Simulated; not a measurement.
# CFGeLi: results and run times by method

CFGeLi (SMILES F[C]1=[Ge+][Li-]1) has 4 atoms, and is taken here as neutral and with spin multiplicity 1. A run at the CCSD(T)/def2-TZVPP level (129 basis functions) finished in 64 s, on 1 thread of an Intel Xeon at 2.5 GHz (Skylake/Cascade Lake). Every run below took under five minutes.

Neighbour distances: Ge–C 1.76 Å, Li–Ge 2.54 Å, C–F 1.33 Å, Li–C 2.11 Å. Single points, computed with an electronic-structure code. Each one ran with 1 thread of an Intel Xeon at 2.5 GHz (Skylake/Cascade Lake).
- PBE0 (def2-TZVPD, 148 functions; also forces): 13 s; energy −2222.03716 hartree, HOMO–LUMO gap 3.93 eV, dipole 5.61 D
- CCSD(T) (def2-TZVPP, 129 functions; 11 frozen orbitals): 64 s; energy −2220.81337 hartree, correlation energy −0.72884 hartree

No ratio is drawn from the two times, since the runs differ in settings.

Another geometry was used too. Neighbour distances: Ge–C 1.75 Å, Li–Ge 2.57 Å, C–F 1.37 Å, Li–C 2.00 Å. Single point, computed with an electronic-structure code. Settings: def2-SVP (69 functions); no search from other starts. r²SCAN-D4 took 3.3 s on 1 thread of an Intel Xeon at 2.5 GHz (Skylake/Cascade Lake). Result: energy −2221.95031 hartree.

The CCSD(T)/def2-TZVPP run was launched with `dft run input.yaml --threads 1 --pin off --max-ram 2610MiB --events-out events.jsonl --progress --plain --runs-dir runs`.

Times are wall-clock times, each measured once on a host shared with other jobs, which makes it rough. The program was a development build of December 2026, and later builds may differ in speed. Unless noted, its times include a search for a lower state from other starts. The results hold for the settings shown, and need not be converged.
